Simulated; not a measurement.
# C6H5NO: results and run times by method

C6H5NO (SMILES N#CC1=C(O)C=CC1) has 13 atoms, and is taken here as neutral and with spin multiplicity 1. A run at the CCSD(T)/def2-SVP level (137 basis functions) took 40 s, on 2 threads of an Intel Xeon at 2.7 GHz.

Neighbour distances include: C–O 1.34 Å, C–N 1.17 Å, C–C 1.35 to 1.51 Å, O–H 0.97 Å. Single points, run with an electronic-structure code. Hardware for each run: 2 threads of an Intel Xeon at 2.7 GHz.

| Method | Basis | Energy (hartree) | Correlation energy (hartree) | Wall time | Notes |
| --- | --- | --- | --- | --- | --- |
| MP2 | def2-TZVPP (318 functions) | −360.88454 | −1.36145 | 19 s | 8 frozen orbitals |
| CCSD(T) | def2-SVP (137 functions) | −360.31297 | −1.20011 | 40 s | 8 frozen orbitals |

No ratio is drawn from the two times, since the runs differ in settings.

Another geometry was used too. Neighbour distances include: C–O 1.34 Å, C–N 1.15 Å, C–C 1.34 to 1.50 Å, O–H 0.96 Å. Single point, computed with an electronic-structure code. Settings: def2-SVP (137 functions); no search from other starts. r²SCAN-D4 took 2.2 s on 2 threads of an Intel Xeon at 2.7 GHz. Result: energy −361.10346 hartree, HOMO–LUMO gap 3.44 eV.

The CCSD(T)/def2-SVP run was launched with `dft run input.yaml --threads 2 --pin off --max-ram 5220MiB --events-out events.jsonl --progress --plain --runs-dir runs`.

Times are wall-clock times, each measured once on a shared host, where other jobs can slow it. The times of the program are those of a development build of December 2026. Unless noted, its times include a search for a lower state from other starts. Results belong to these settings; their convergence is not shown here.
